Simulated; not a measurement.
# Timings for C3H10FInSi: LDA, CCSD(T) and more

C3H10FInSi (SMILES CC(F)[SiH2][CH2][InH2]) has 16 atoms, and is taken here as neutral and with spin multiplicity 1. A run at the CCSD(T)/def2-TZVPP level (356 basis functions) needed 14 s, on one NVIDIA H100 GPU and 2 threads of an AMD EPYC 7R13 (Zen 3). Every run below took under a minute.

Neighbour distances include: In–C 2.19 Å, Si–C 1.85 to 1.91 Å, C–F 1.44 Å, C–C 1.50 Å. Single points, run with an electronic-structure code. Settings: core potential. Each one ran with one NVIDIA H100 GPU and 2 threads of an AMD EPYC 7R13 (Zen 3).

| Method | Basis | Energy (hartree) | Correlation energy (hartree) | HOMO–LUMO gap (eV) | Dipole (D) | Wall time | Notes |
| --- | --- | --- | --- | --- | --- | --- | --- |
| LDA | def2-TZVPP (356 functions) | −696.62147 | – | 4.54 | – | 2.0 s |  |
| BLYP-D4 | def2-TZVPP (356 functions) | −699.77961 | – | 4.60 | – | 2.7 s |  |
| B97M-V | def2-TZVPP (356 functions) | −699.79040 | – | 5.03 | – | 3.9 s |  |
| r²SCAN-D4 | def2-TZVPP (356 functions) | −699.82046 | – | 5.24 | 2.14 | 3.8 s | also forces |
| HF | def2-TZVP (271 functions) | −697.08243 | – | – | – | 1.3 s |  |
| CAM-B3LYP-D4 | def2-TZVPP (356 functions) | −699.79192 | – | 8.62 | – | 2.1 s |  |
| HSE06-D4 | def2-TZVPP (356 functions) | −699.50973 | – | 5.80 | – | 3.2 s |  |
| PBE0-D4 | def2-TZVPP (356 functions) | −699.53071 | – | 6.54 | – | 2.5 s |  |
| B2PLYP | def2-TZVPP (356 functions) | −699.37845 | – | – | – | 4.0 s | 13 frozen orbitals |
| MP2 | def2-QZVPP (680 functions) | −698.55875 | −1.45321 | – | – | 4.7 s | 13 frozen orbitals |
| RPA@PBE | def2-TZVPP (356 functions) | −698.94672 | −1.94669 | – | – | 3.0 s | 13 frozen orbitals |
| CCSD(T) | def2-TZVPP (356 functions) | −698.38099 | −1.29575 | – | – | 14 s | 13 frozen orbitals |

No ratio to LDA/def2-TZVPP is drawn for the higher levels, because of different settings or a GPU on a shared host.

The CCSD(T)/def2-TZVPP run was launched with `dft run in.yaml --threads 2 --pin off --events-out ev --progress --plain --max-ram 31744MiB --backend cuda --devices 0, --max-vram 18GiB`.

Times are wall-clock times, each measured once on a shared host, where other jobs can slow it. Other jobs may have used the GPU too. The program was a development build of December 2026, and later builds may differ in speed. Unless noted, its times include a search for a lower state from other starts. The results hold for the settings shown, and need not be converged.
